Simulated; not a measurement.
# What PBE and PBE0 cost for Sn30H36

Sn30H36 has 66 atoms, and is taken here with a charge of +1 and with spin multiplicity 2. A run at the PBE0-D4/def2-SVP level (960 basis functions) finished in 90 s, on one NVIDIA H100 GPU and 11 threads of an AMD EPYC 7R13 (Zen 3). Every run below took under five minutes.

Neighbour distances: Sn–Sn 2.82 to 2.83 Å, Sn–H 1.74 to 1.75 Å. Single points, computed with an electronic-structure code. Settings: def2-SVP (960 functions); unrestricted; no search from other starts; density fitting; core potential. Hardware for each run: one NVIDIA H100 GPU and 11 threads of an AMD EPYC 7R13 (Zen 3).
- PBE-D4 (started from an earlier run): 22 s; energy −6451.11224 hartree
- B97M-V (started from an earlier run): 2.2 min; energy −6451.03389 hartree
- PBE0-D4: 90 s; energy −6451.45134 hartree

No ratio to PBE-D4 is drawn for B97M-V or PBE0-D4, because of different settings or a start from an earlier run.

The PBE0-D4 run was launched with `dft run in.yaml --threads 11 --pin off --events-out ev --progress --plain --max-ram 174080MiB --backend cuda --devices 0, --max-vram 75GiB`.

Each time is the wall time of a single run on a host shared with other jobs, which makes it rough. The times of the program are those of a development build of December 2026. The results hold for the settings shown, and need not be converged.
